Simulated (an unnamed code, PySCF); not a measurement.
# The cost of calculations on C6H4

C6H4 has 10 atoms, and is taken here as neutral and with spin multiplicity 1. A run at the CCSD(T)/def2-TZVPP level (242 basis functions) took 5.0 min in the unnamed code, on 4 threads of an Arm Neoverse V2, building on an earlier run.

Neighbour distances: C–C 1.31 to 1.46 Å, C–H 1.09 Å. Single points, run with the unnamed code. Settings: no search from other starts; started from an earlier run. Hardware for each run: 4 threads of an Arm Neoverse V2.

| Method | Basis | Energy (hartree) | Correlation energy (hartree) | HOMO–LUMO gap (eV) | Wall time | Notes |
| --- | --- | --- | --- | --- | --- | --- |
| PBE-D4 | def2-TZVP (210 functions) | −230.59491 | – | 2.42 | 1.6 s | also forces |
| r²SCAN-D4 | def2-TZVP (210 functions) | −230.74184 | – | 2.73 | 2.4 s |  |
| PBE0-D4 | def2-TZVP (210 functions) | −230.60614 | – | 4.42 | 1.7 s |  |
| r²SCAN0-D4 | def2-TZVP (210 functions) | −230.71236 | – | 4.61 | 2.8 s |  |
| ωB97M-V | def2-TZVP (210 functions) | −230.78851 | – | 8.64 | 5.0 s |  |
| B2PLYP | def2-TZVP (210 functions) | −230.66790 | – | – | 3.0 s | 6 frozen orbitals |
| MP2 | def2-TZVP (210 functions) | −230.27210 | −0.90814 | – | 1.6 s | 6 frozen orbitals |
| CCSD(T) | def2-TZVPP (242 functions) | −230.35795 | −0.99279 | – | 5.0 min | 6 frozen orbitals |

No ratio to PBE-D4/def2-TZVP is drawn for the higher levels, since the runs differ in settings.

Another geometry was used too. Neighbour distances: C–C 1.39 to 1.59 Å, C–H 1.08 Å. Single points, run with PySCF 2.14.0. Each run used 1 thread of an Intel Xeon at 2.7 GHz.

| Method | Basis | Energy (hartree) | HOMO–LUMO gap (eV) | Notes |
| --- | --- | --- | --- | --- |
| BP86 | def2-SVP (104 functions) | −230.65774 | 3.43 | also forces |
| HF | def2-SVP (104 functions) | −229.11256 | 10.60 | also forces |
| PBE0 | def2-SVP (104 functions) | −230.37893 | 5.25 | also forces |
| B2PLYP | 6-31+G* (116 functions) | −230.56475 | – | 6 frozen orbitals |

The CCSD(T)/def2-TZVPP run was launched with `dft run in.yaml --threads 4 --pin off --events-out ev --progress --plain --max-ram 4787MiB`.

Each time is the wall time of a single run on a host shared with other jobs, which makes it rough. The times of the unnamed code are those of a development build of December 2026. Results belong to these settings; their convergence is not shown here.
